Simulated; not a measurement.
# Timings for GaBPH2F: HF and r²SCAN

GaBPH2F (SMILES B[P-][Ga+][F]) has 6 atoms, and is taken here as neutral and with spin multiplicity 3, which need not be its ground state. A run at the r²SCAN-D4/def2-SVP level (88 basis functions) finished in 1.4 s, on 2 threads of an Intel Xeon 6975P-C (Granite Rapids). Every run below took under ten seconds.

Neighbour distances: Ga–P 2.62 Å, Ga–F 1.81 Å, B–P 1.84 Å, B–H 1.17 Å. Single points, computed with an electronic-structure code. Settings: unrestricted. Each one ran with 2 threads of an Intel Xeon 6975P-C (Granite Rapids).
- r²SCAN-D4 (def2-SVP, 88 functions; no search from other starts): 1.4 s; energy −2391.53164 hartree
- HF (STO-3G, 39 functions): 2.3 s; energy −2361.42528 hartree

No ratio is drawn from the two times, since the runs differ in settings. ⟨S²⟩ of the unrestricted determinant reaches 2.39, against 2.00 for a pure spin state.

The r²SCAN-D4/def2-SVP run was launched with `dft run input.yaml --threads 2 --pin off --max-ram 4350MiB --events-out events.jsonl --progress --plain --runs-dir runs`.

Each time is the wall time of a single run on a host shared with other jobs, which makes it rough. The program was a development build of December 2026, and later builds may differ in speed. Unless noted, its times include a search for a lower state from other starts. The results hold for the settings shown, and need not be converged.
